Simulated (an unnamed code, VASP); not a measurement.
# How long does r²SCAN take for Na3TaSe4?

The system is a crystal of composition Na3TaSe4. A relaxation of cell and atoms at the r²SCAN+rVV10 level (8 atoms, 6×4×4 k mesh) finished in 96 s in the unnamed code, on 4 threads of an Arm Neoverse V1.

Starting cell: 8 atoms, space group Pmmm, edges of 3.570, 5.396 and 9.453 Å, angles of 90°, 22.77 Å³ per atom. Relaxation of cell and atoms, computed with the unnamed code. Further output: fields on a grid. Settings: plane waves to 500 eV with PAW; a 6×4×4 k mesh; no spin polarisation. r²SCAN+rVV10 took 96 s on 4 threads of an Arm Neoverse V1. Result: relaxed volume 22.71 Å³/atom, no gap.

The cell is the same as at the start above. Single point with forces and stress, run with VASP 6.6.1. Settings: plane waves to 500 eV with PAW (Na_pv, Se, Ta_pv); a 6×4×4 k mesh; no spin polarisation; PBEsol. Result: no gap, pressure 0.2 GPa, largest force 0.028 eV/Å.

The r²SCAN+rVV10 run was launched with `dft run input.yaml --threads 4 --pin off --max-ram 4608MiB --backend cpu --events-out ev --progress --plain --runs-dir out`.

Times are wall-clock times, each measured once on a shared host, where other jobs can slow it. The unnamed code was a development build of December 2026, and later builds may differ in speed. The results hold for the settings shown, and need not be converged.
